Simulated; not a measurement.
What PBEsol and HSE06 cost for ZnGa2O4

The system is a periodic cell of composition ZnGa2O4. A run at the HSE06 level (56 atoms, 1×1×1 shifted k mesh) needed 44 s, on one NVIDIA H100 GPU and 2 threads of an AMD EPYC 7R13 (Zen 3). Every run below took under a minute.

Cell: 56 atoms, space group Fd-3m, edges of 8.340 Å, angles of 90°, 10.36 Å³ per atom. Single points with forces, populations and analysis of states, run with an electronic-structure code. Settings: a 1×1×1 shifted k mesh; no spin polarisation; symmetry off. Each one ran with one NVIDIA H100 GPU and 2 threads of an AMD EPYC 7R13 (Zen 3).

Method  Basis        Gap (eV)  Largest force (eV/Å)  Wall time  Notes
PBEsol  PAW, 420 eV  3.74      0.022                 16 s       also stress
r²SCAN  PAW, 500 eV  4.41      0.143                 23 s
HSE06   PAW, 420 eV  5.59      0.262                 44 s       also fields on a grid

No ratio to PBEsol is drawn for r²SCAN or HSE06, since the runs differ in settings. The gap is 1.85 eV wider with HSE06 than with PBEsol.

The HSE06 run was launched with:
    dft run in.yaml --threads 2 --pin off --max-ram 30400MiB --runs-dir r --events-out ev --progress --plain --backend cuda --devices 0, --max-vram 18GiB

Each time is the wall time of a single run on a shared host, where other jobs can slow it. Other jobs may have used the GPU too. The times of the program are those of a development build of December 2026. Gaps are read on the k mesh, which can miss the band edges. The 1×1×1 mesh is coarse, and a denser one would cost more. The results hold for the settings shown, and need not be converged.
